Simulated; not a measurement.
CH3BN: results and run times by method

CH3BN has 6 atoms, and is taken here as neutral and with spin multiplicity 2. A run at the CCSD(T)/def2-TZVPP level (135 basis functions) finished in 46 s, on 2 threads of an Arm Neoverse N1. Every run below took under a minute.

Neighbour distances: B–N 1.24 Å, B–C 1.49 Å, N–H 0.99 Å, C–H 1.08 Å. Single points, computed with an electronic-structure code. Settings: def2-TZVPP (135 functions); unrestricted. Hardware for each run: 2 threads of an Arm Neoverse N1.

Method     Energy (hartree)  Correlation energy (hartree)  Wall time  Notes
PBE-D4     −119.35836        –                             2.5 s
r²SCAN-D4  −119.44861        –                             5.5 s
B3LYP-D4   −119.53358        –                             3.5 s
PBE0-D4    −119.36876        –                             2.9 s
ωB97M-V    −119.46416        –                             9.5 s
CCSD(T)    −119.25096        −0.47891                      46 s       3 frozen orbitals

No ratio to PBE-D4 is drawn for the higher levels, because of different settings or searches for a lower state.

The CCSD(T) run was launched with:
    dft run in.yaml --threads 2 --pin off --events-out ev --progress --plain --max-ram 4352MiB

Times are wall-clock times, each measured once on a host shared with other jobs, which makes it rough. The program was a development build of December 2026, and later builds may differ in speed. Unless noted, its times include a search for a lower state from other starts. The results hold for the settings shown, and need not be converged.
